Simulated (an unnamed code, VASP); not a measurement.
# Timings for LaRh: PBE, HSE06 and more

The system is a crystal of composition LaRh. A run at the HSE06 level (2 atoms, 6×6×6 k mesh) took 42 s in the unnamed code, on 2 threads of an Arm Neoverse V2.

Cell: 2 atoms, space group Pm-3m, edges of 3.595 Å, angles of 90°, 23.22 Å³ per atom. Single points with forces and stress, run with the unnamed code. Settings: no spin polarisation. Each one ran with 2 threads of an Arm Neoverse V2.
- PBE (plane waves to 420 eV with PAW; 10×10×10 mesh): 1.5 s; no gap, pressure 0.0 GPa
- r²SCAN (plane waves to 500 eV with PAW; 10×10×10 mesh; also populations and fields on a grid): 4.9 s; no gap, pressure −1.2 GPa
- HSE06 (plane waves to 420 eV with PAW; 6×6×6 mesh; also populations and fields on a grid): 42 s; no gap, pressure −0.9 GPa

No ratio to PBE is drawn for r²SCAN or HSE06, since the runs differ in settings.

Starting cell: 2 atoms, space group Pm-3m, edges of 3.583 Å, angles of 90°, 23.00 Å³ per atom. Relaxation of cell and atoms, computed with VASP 6.6.1. Settings: plane waves to 550 eV with PAW (La, Rh_pv); an 8×8×8 k mesh; no spin polarisation; r²SCAN. Result: relaxed volume 22.90 Å³/atom, no gap.

The HSE06 run was launched with `dft run input.yaml --threads 2 --pin off --max-ram 2662MiB --backend cpu --events-out ev --progress --plain --runs-dir out`.

Each time is the wall time of a single run on a shared host, where other jobs can slow it. The times of the unnamed code are those of a development build of December 2026. The results hold for the settings shown, and need not be converged.
